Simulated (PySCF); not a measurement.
# CNoO: results and run times by method

CNoO has 3 atoms, and is taken here with a charge of +2 and with spin multiplicity 1. A run at the CAM-B3LYP level (115 basis functions) needed 10 s in PySCF, on 2 threads of an Arm Neoverse V1, building on an earlier run.

Neighbour distances: No–C 2.64 Å, C–O 1.11 Å. Single points with forces, run with PySCF 2.14.0. Settings: No Stuttgart RSC 1997 with ECP60, C def2-SVP, O def2-SVP (115 functions); density fitting; started from an earlier run. Each one ran with 2 threads of an Arm Neoverse V1.
- M06-L: 9.7 s; energy −1060.77192 hartree, HOMO–LUMO gap 4.98 eV
- CAM-B3LYP: 10 s; energy −1060.95112 hartree, HOMO–LUMO gap 9.45 eV

No cost ratio is given, because of a start from an earlier run.

The CAM-B3LYP run was launched with `OMP_NUM_THREADS=2 python run.py`.

Times are wall-clock times, each measured once on a host shared with other jobs, which makes it rough. Results belong to these settings; their convergence is not shown here.
